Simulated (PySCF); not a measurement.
# The cost of calculations on C5H3O2S

C5H3O2S (SMILES O=C([O-])c1cccs1) has 11 atoms, and is taken here with a charge of −1 and with spin multiplicity 1. An NMR calculation at the PBE0/pcSseg-1 level (158 basis functions) needed 19 s in PySCF, on 1 thread of an Arm Neoverse V1.

Neighbour distances: C–S 1.73 Å, C–O 1.24 Å, C–C 1.36 to 1.54 Å, C–H 1.07 to 1.08 Å. NMR calculations, run with PySCF 2.14.0 (with in-house routines). Settings: density fitting. Each run used 1 thread of an Arm Neoverse V1.

| Method | Basis | Mean C shielding (ppm) | Mean H shielding (ppm) | HOMO–LUMO gap (eV) | Wall time | Notes |
| --- | --- | --- | --- | --- | --- | --- |
| LDA | def2-SVP (131 functions) | 57.8 | 25.03 | 2.45 | 16 s |  |
| PBE0 | pcSseg-1 (158 functions) | 43.4 | 25.06 | 5.04 | 19 s | also field gradients |

No cost ratio is given, since the runs differ in settings.

Each time is the wall time of a single run on a host shared with other jobs, which makes it rough. Results belong to these settings; their convergence is not shown here.
